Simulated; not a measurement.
C3H9InO: results and run times by method

C3H9InO (SMILES CC[O][InH][CH3]) has 14 atoms, and is taken here as neutral and with spin multiplicity 1. A run at the CCSD(T)/def2-TZVPP level (300 basis functions) needed 4.5 s, on one NVIDIA H100 GPU and 2 threads of an AMD EPYC 7R13 (Zen 3). Every run below took under ten seconds.

Neighbour distances include: In–O 2.00 Å, In–C 2.14 Å, C–O 1.40 Å, C–C 1.52 Å. Single points, computed with an electronic-structure code. Settings: core potential. Hardware for each run: one NVIDIA H100 GPU and 2 threads of an AMD EPYC 7R13 (Zen 3).

Method        Basis                       Energy (hartree)  Correlation energy (hartree)  HOMO–LUMO gap (eV)  Dipole (D)  Wall time  Notes
LDA           def2-TZVPP (300 functions)  −383.15989        –                             3.82                –           1.8 s
BLYP-D4       def2-TZVPP (300 functions)  −385.05460        –                             3.83                –           2.3 s
B97M-V        def2-TZVPP (300 functions)  −385.14922        –                             4.26                –           7.5 s
r²SCAN-D4     def2-TZVPP (300 functions)  −385.12499        –                             4.41                2.14        3.2 s      also forces
CAM-B3LYP-D4  def2-TZVPP (300 functions)  −385.05720        –                             8.14                –           3.3 s
HSE06-D4      def2-TZVPP (300 functions)  −384.92731        –                             5.23                –           2.3 s
PBE0-D4       def2-TZVPP (300 functions)  −384.94050        –                             5.99                –           1.8 s
PBE-QIDH      def2-TZVPP (300 functions)  −384.70333        –                             –                   –           2.8 s      8 frozen orbitals
MP2           def2-QZVPP (580 functions)  −384.30184        −1.30936                      –                   –           4.1 s      8 frozen orbitals
RPA@PBE       def2-TZVPP (300 functions)  −384.61487        −1.70239                      –                   –           3.5 s      8 frozen orbitals
CCSD(T)       def2-TZVPP (300 functions)  −384.12605        −1.14471                      –                   –           4.5 s      8 frozen orbitals

No ratio to LDA/def2-TZVPP is drawn for the higher levels, because of different settings or a GPU on a shared host. A busy host probably lengthened the run of B97M-V/def2-TZVPP.

The CCSD(T)/def2-TZVPP run was launched with:
    dft run in.yaml --threads 2 --pin off --events-out ev --progress --plain --max-ram 22528MiB --backend cuda --devices 0, --max-vram 18GiB

Times are wall-clock times, each measured once on a shared host, where other jobs can slow it. Other jobs may have used the GPU too. The program was a development build of December 2026, and later builds may differ in speed. Unless noted, its times include a search for a lower state from other starts. The results hold for the settings shown, and need not be converged.
